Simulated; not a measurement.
What r²SCAN and PBE0 cost for NH2TeO

NH2TeO (SMILES N[Te][O-]) has 5 atoms, and is taken here with a charge of −1 and with spin multiplicity 3, which need not be its ground state. A run at the PBE0/def2-TZVPD level (154 basis functions) took 24 s, on 1 thread of an AMD EPYC 7R43 (Zen 3). Every run below took under a minute.

Neighbour distances: Te–O 1.93 Å, N–Te 2.15 Å, N–H 1.02 Å. Single point, computed with an electronic-structure code. Settings: def2-TZVPD (154 functions); unrestricted; core potential. PBE0 took 24 s on 1 thread of an AMD EPYC 7R43 (Zen 3). Result: energy −399.07567 hartree.

Another geometry was used too. Neighbour distances: Te–O 1.90 Å, N–Te 2.14 Å, N–H 1.01 Å. Single point, run with an electronic-structure code. Settings: def2-SVPD (94 functions); unrestricted; no search from other starts; core potential. r²SCAN-D4 took 6.3 s on 1 thread of an AMD EPYC 7R43 (Zen 3). Result: energy −399.08311 hartree.

The PBE0/def2-TZVPD run was launched with:
    dft run input.yaml --threads 1 --pin off --max-ram 2610MiB --events-out events.jsonl --progress --plain --runs-dir runs

Times are wall-clock times, each measured once on a shared host, where other jobs can slow it. The program was a development build of December 2026, and later builds may differ in speed. Unless noted, its times include a search for a lower state from other starts. Results belong to these settings; their convergence is not shown here.
